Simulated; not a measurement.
# C2H11AlAsNSiZn at 11 levels of theory: results, times and hardware

C2H11AlAsNSiZn has 18 atoms, and is taken here as neutral and with spin multiplicity 1. A run at the CCSD(T)/def2-TZVPP level (443 basis functions) needed 39 s, on one NVIDIA H100 GPU and 4 threads of an AMD EPYC 7R13 (Zen 3). Every run below took under a minute.

Neighbour distances include: Si–As 2.42 Å, Zn–Al 2.85 Å, C–As 1.98 to 2.02 Å, Zn–N 2.07 Å. Single points, run with an electronic-structure code. Settings: def2-TZVPP (443 functions). Each one ran with one NVIDIA H100 GPU and 4 threads of an AMD EPYC 7R13 (Zen 3).

| Method | Energy (hartree) | Correlation energy (hartree) | HOMO–LUMO gap (eV) | Dipole (D) | Wall time | Notes |
| --- | --- | --- | --- | --- | --- | --- |
| BLYP-D4 | −4684.93249 | – | 3.14 | – | 8.0 s |  |
| revPBE-D4 | −4684.44381 | – | 3.25 | – | 7.0 s |  |
| B97M-V | −4683.94573 | – | 3.50 | – | 8.0 s |  |
| r²SCAN-D4 | −4684.69572 | – | 3.62 | 2.42 | 6.0 s | also forces |
| BHLYP-D4 | −4684.71848 | – | 6.34 | – | 4.5 s |  |
| HSE06-D4 | −4683.92057 | – | 4.10 | – | 4.0 s |  |
| PBE0-D4 | −4683.94258 | – | 4.84 | – | 4.3 s |  |
| PBE-QIDH | −4683.16517 | – | – | – | 4.7 s | 31 frozen orbitals |
| MP2 | −4681.39277 | −1.90722 | – | – | 12 s | 27 frozen orbitals; no search from other starts; also forces |
| RPA@PBE | −4681.79830 | −2.44218 | – | – | 7.5 s | 31 frozen orbitals |
| CCSD(T) | −4681.14252 | −1.65698 | – | – | 39 s | 31 frozen orbitals |

No ratio to BLYP-D4 is drawn for the higher levels, because of different settings or a GPU on a shared host.

The CCSD(T) run was launched with `dft run in.yaml --threads 4 --pin off --events-out ev --progress --plain --max-ram 66560MiB --backend cuda --devices 0, --max-vram 37GiB`.

Times are wall-clock times, each measured once on a host shared with other jobs, which makes it rough. Other jobs may have used the GPU too. The program was a development build of December 2026, and later builds may differ in speed. Unless noted, its times include a search for a lower state from other starts. The results hold for the settings shown, and need not be converged.
